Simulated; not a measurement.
# How long does r²SCAN take for BSi2H2ClF2?

BSi2H2ClF2 has 8 atoms, and is taken here as neutral and with spin multiplicity 1. A run at the r²SCAN-D4/def2-SVP level (106 basis functions) finished in 1.0 s, on 2 threads of an Intel Xeon 6975P-C (Granite Rapids). Every run below took under ten seconds.

Neighbour distances: Si–F 1.62 to 1.64 Å, B–Cl 1.87 Å, B–Si 1.86 Å, Si–H 1.46 Å. Single points, computed with an electronic-structure code. Each run used 2 threads of an Intel Xeon 6975P-C (Granite Rapids).
- r²SCAN-D4 (def2-SVP, 106 functions; no search from other starts): 1.0 s; energy −1264.30476 hartree, HOMO–LUMO gap 1.94 eV
- HF (STO-3G, 44 functions): 0.16 s; energy −1247.35128 hartree

No ratio is drawn from the two times, since the runs differ in settings.

The r²SCAN-D4/def2-SVP run was launched with `dft run input.yaml --threads 2 --pin off --max-ram 4350MiB --events-out events.jsonl --progress --plain --runs-dir runs`.

Each time is the wall time of a single run on a shared host, where other jobs can slow it. The times of the program are those of a development build of December 2026. Unless noted, its times include a search for a lower state from other starts. Results belong to these settings; their convergence is not shown here.
